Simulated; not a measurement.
# The cost of calculations on CH5ClMoN2

CH5ClMoN2 has 10 atoms, and is taken here as neutral and with spin multiplicity 1. A run at the r²SCAN-D4/def2-SVP level (116 basis functions) took 2.7 s, on 2 threads of an Arm Neoverse V1. Every run below took under ten seconds.

Neighbour distances include: Mo–Cl 2.59 Å, Mo–N 1.72 to 1.77 Å, Mo–C 2.08 Å, Mo–H 2.08 Å. Single points, run with an electronic-structure code. Each one ran with 2 threads of an Arm Neoverse V1.
- r²SCAN-D4 (def2-SVP, 116 functions; no search from other starts; core potential): 2.7 s; energy −678.65104 hartree, HOMO–LUMO gap 2.67 eV
- HF (STO-3G, 56 functions): 1.1 s; energy −4538.20869 hartree

No ratio is drawn from the two times, since the runs differ in settings.

The r²SCAN-D4/def2-SVP run was launched with `dft run input.yaml --threads 2 --pin off --max-ram 5220MiB --events-out events.jsonl --progress --plain --runs-dir runs`.

Times are wall-clock times, each measured once on a shared host, where other jobs can slow it. The times of the program are those of a development build of December 2026. Unless noted, its times include a search for a lower state from other starts. Results belong to these settings; their convergence is not shown here.
